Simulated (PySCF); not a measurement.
# What WP04 and PBE0 cost for C6H11B

C6H11B (SMILES C=CB1CCCC1) has 18 atoms, and is taken here as neutral and with spin multiplicity 1. An NMR calculation at the PBE0/pcSseg-1 level (174 basis functions) needed 22 s in PySCF, on 1 thread of an Arm Neoverse V1. Every run below took under a minute.

Neighbour distances: C–C 1.34 to 1.54 Å, B–C 1.56 to 1.58 Å, C–H 1.10 to 1.11 Å. NMR calculations, computed with PySCF 2.14.0 (with in-house routines). Settings: pcSseg-1 (174 functions); density fitting. Each run used 1 thread of an Arm Neoverse V1.

| Method | Mean C shielding (ppm) | Mean H shielding (ppm) | HOMO–LUMO gap (eV) | Wall time | Notes |
| --- | --- | --- | --- | --- | --- |
| PBE0 | 114.8 | 28.37 | 6.60 | 22 s | also field gradients |
| WP04 | 103.6 | 28.88 | 5.68 | 21 s |  |

No cost ratio is given, since the runs differ in settings.

Each time is the wall time of a single run on a shared host, where other jobs can slow it. The results hold for the settings shown, and need not be converged.
